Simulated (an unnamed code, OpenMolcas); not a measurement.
How long does PBE0 take for CH3FSi?

CH3FSi has 6 atoms, and is taken here with a charge of −1 and with spin multiplicity 2. A run at the PBE0/def2-TZVPD level (147 basis functions) took 9.1 s in the unnamed code, on 1 thread of an AMD EPYC (Zen 3).

Neighbour distances: Si–F 1.65 Å, Si–C 1.91 Å, C–H 1.09 Å. Single point, run with OpenMolcas 26.06. Settings: pcseg-0 (37 functions); restricted open-shell; CCSD (7 frozen orbitals). Result: energy −427.48349 hartree.

Another geometry was used too. Neighbour distances: Si–F 1.63 Å, Si–C 1.91 Å, C–H 1.10 Å. Single point, run with the unnamed code. Settings: def2-TZVPD (147 functions); unrestricted; no search from other starts. PBE0 took 9.1 s on 1 thread of an AMD EPYC (Zen 3). Result: energy −429.07838 hartree.

The PBE0/def2-TZVPD run was launched with:
    dft run input.yaml --threads 1 --pin off --max-ram 2610MiB --events-out events.jsonl --progress --plain --runs-dir runs

Times are wall-clock times, each measured once on a host shared with other jobs, which makes it rough. The unnamed code was a development build of December 2026, and later builds may differ in speed. The results hold for the settings shown, and need not be converged.
